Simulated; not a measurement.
# Timings for CH7BSiSn: MP2 and CCSD(T)

CH7BSiSn has 11 atoms, and is taken here as neutral and with spin multiplicity 1. A run at the CCSD(T)/def2-SVP level (107 basis functions) finished in 8.7 s, on 2 threads of an Arm Neoverse V2. Every run below took under ten seconds.

Neighbour distances include: Sn–Si 2.62 Å, B–Sn 2.50 Å, B–Si 2.01 Å, B–C 1.64 Å. Single points, run with an electronic-structure code. Settings: core potential. Each run used 2 threads of an Arm Neoverse V2.

| Method | Basis | Energy (hartree) | Correlation energy (hartree) | Wall time | Notes |
| --- | --- | --- | --- | --- | --- |
| MP2 | def2-TZVPP (252 functions) | −569.63675 | −0.75074 | 6.0 s | 11 frozen orbitals |
| CCSD(T) | def2-SVP (107 functions) | −569.23831 | −0.53043 | 8.7 s | 11 frozen orbitals |

No ratio is drawn from the two times, since the runs differ in settings.

The CCSD(T)/def2-SVP run was launched with `dft run input.yaml --threads 2 --pin off --max-ram 4350MiB --events-out events.jsonl --progress --plain --runs-dir runs`.

Times are wall-clock times, each measured once on a host shared with other jobs, which makes it rough. The program was a development build of December 2026, and later builds may differ in speed. Unless noted, its times include a search for a lower state from other starts. The results hold for the settings shown, and need not be converged.
